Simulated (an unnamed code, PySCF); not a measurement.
# C4H5BCl2 at 6 levels of theory: results, times and hardware

C4H5BCl2 (SMILES C=C=CCB(Cl)Cl) has 12 atoms, and is taken here as neutral and with spin multiplicity 1. An NMR calculation at the B3LYP/pcSseg-1 level (158 basis functions) needed 13 s in PySCF, on 1 thread of an Arm Neoverse V1.

Neighbour distances: B–Cl 1.75 Å, C–C 1.31 to 1.51 Å, B–C 1.57 Å, C–H 1.10 Å. NMR calculations, run with PySCF 2.14.0 (with in-house routines). Settings: pcSseg-1 (158 functions); density fitting. Each run used 1 thread of an Arm Neoverse V1.

| Method | Mean C shielding (ppm) | Mean H shielding (ppm) | HOMO–LUMO gap (eV) | Wall time |
| --- | --- | --- | --- | --- |
| BP86 | 73.6 | 27.37 | 3.84 | 20 s |
| PBE | 73.9 | 27.31 | 3.81 | 20 s |
| B3LYP | 71.4 | 27.56 | 5.52 | 13 s |
| LC-ωPBE | 79.7 | 27.50 | 10.88 | 26 s |
| mPW1PW91 | 76.2 | 27.42 | 5.93 | 13 s |

With matching settings and hardware, B3LYP took about 0.63 times as long as PBE. A ratio under one can come from fewer iterations or a quieter host.

Another geometry was used too. Neighbour distances: B–Cl 1.72 Å, C–C 1.29 to 1.52 Å, B–C 1.59 Å, C–H 1.08 to 1.09 Å. Single point, run with the unnamed code. Settings: def2-SVP (131 functions); no search from other starts. r²SCAN-D4 result: energy −1100.12470 hartree.

The r²SCAN-D4/def2-SVP run was launched with `dft run input.yaml --threads 4 --pin off --max-ram 7830MiB --events-out events.jsonl --progress --plain --runs-dir runs`.

Each time is the wall time of a single run on a shared host, where other jobs can slow it. The unnamed code was a development build of December 2026. Results belong to these settings; their convergence is not shown here.
